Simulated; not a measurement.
# CH6F4Si3: results and run times by method

CH6F4Si3 (SMILES F[SiH]([SiH2][SiH3])C(F)(F)F) has 14 atoms, and is taken here as neutral and with spin multiplicity 3, which need not be its ground state. A run at the PBE0/def2-SVPD level (232 basis functions) took 71 s, on 2 threads of an AMD EPYC (Zen 3). Every run below took under five minutes.

Neighbour distances include: Si–Si 2.34 to 2.35 Å, Si–F 1.63 Å, Si–C 1.93 Å, C–F 1.33 to 1.35 Å. Single point, run with an electronic-structure code. Settings: def2-SVPD (232 functions); unrestricted. PBE0 took 71 s on 2 threads of an AMD EPYC (Zen 3). Result: energy −1308.05547 hartree.

Another geometry was used too. Neighbour distances include: Si–Si 2.32 to 2.33 Å, Si–F 1.61 Å, Si–C 1.95 Å, C–F 1.34 to 1.36 Å. Single point, run with an electronic-structure code. Settings: def2-SVP (154 functions); unrestricted; no search from other starts. r²SCAN-D4 took 26 s on 2 threads of an AMD EPYC (Zen 3). Result: energy −1308.53462 hartree.

The PBE0/def2-SVPD run was launched with `dft run input.yaml --threads 2 --pin off --max-ram 5220MiB --events-out events.jsonl --progress --plain --runs-dir runs`.

Times are wall-clock times, each measured once on a shared host, where other jobs can slow it. The times of the program are those of a development build of December 2026. Unless noted, its times include a search for a lower state from other starts. Results belong to these settings; their convergence is not shown here.
